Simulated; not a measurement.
# What r²SCAN and CCSD(T) cost for CH6NOS

CH6NOS (SMILES [NH3+]SCO) has 10 atoms, and is taken here with a charge of +1 and with spin multiplicity 1. A run at the CCSD(T)/def2-SVP level (90 basis functions) took 5.7 s, on 1 thread of an Intel Xeon Platinum 8488C (Sapphire Rapids). Every run below took under ten seconds.

Neighbour distances include: N–S 1.82 Å, C–S 1.89 Å, C–O 1.39 Å, O–H 0.97 Å. Single points, computed with an electronic-structure code. Each run used 1 thread of an Intel Xeon Platinum 8488C (Sapphire Rapids).

| Method | Basis | Energy (hartree) | Correlation energy (hartree) | Wall time | Notes |
| --- | --- | --- | --- | --- | --- |
| MP2 | def2-TZVPP (219 functions) | −568.82729 | −0.80332 | 5.7 s | 8 frozen orbitals |
| CCSD(T) | def2-SVP (90 functions) | −568.37639 | −0.69891 | 5.7 s | 8 frozen orbitals |

No ratio is drawn from the two times, since the runs differ in settings.

Another geometry was used too. Neighbour distances include: N–S 1.83 Å, C–S 1.86 Å, C–O 1.38 Å, O–H 0.97 Å. Single point, run with an electronic-structure code. Settings: def2-SVP (90 functions); no search from other starts. r²SCAN-D4 took 1.4 s on 1 thread of an Intel Xeon Platinum 8488C (Sapphire Rapids). Result: energy −569.22491 hartree.

The CCSD(T)/def2-SVP run was launched with `dft run input.yaml --threads 1 --pin off --max-ram 2610MiB --events-out events.jsonl --progress --plain --runs-dir runs`.

Times are wall-clock times, each measured once on a host shared with other jobs, which makes it rough. The times of the program are those of a development build of December 2026. Unless noted, its times include a search for a lower state from other starts. Results belong to these settings; their convergence is not shown here.
